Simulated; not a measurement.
GeSi2N2H8: results and run times by method

GeSi2N2H8 (SMILES N[SiH2][N]([SiH3])[GeH]) has 13 atoms, and is taken here as neutral and with spin multiplicity 1. A run at the r²SCAN-D4/def2-SVP level (136 basis functions) took 3.9 s, on 2 threads of an Arm Neoverse V1. Every run below took under ten seconds.

Neighbour distances include: Ge–N 1.83 Å, Si–N 1.72 to 1.75 Å, Ge–H 1.69 Å, Si–H 1.46 to 1.47 Å. Single points, run with an electronic-structure code. Each run used 2 threads of an Arm Neoverse V1.

Method     Basis                     Energy (hartree)  HOMO–LUMO gap (eV)  Wall time  Notes
r²SCAN-D4  def2-SVP (136 functions)  −2769.70098       3.00                3.9 s      no search from other starts
HF         STO-3G (54 functions)     −2735.11827       –                   0.41 s

No ratio is drawn from the two times, since the runs differ in settings.

The r²SCAN-D4/def2-SVP run was launched with:
    dft run input.yaml --threads 2 --pin off --max-ram 6090MiB --events-out events.jsonl --progress --plain --runs-dir runs

Times are wall-clock times, each measured once on a host shared with other jobs, which makes it rough. The times of the program are those of a development build of December 2026. Unless noted, its times include a search for a lower state from other starts. Results belong to these settings; their convergence is not shown here.
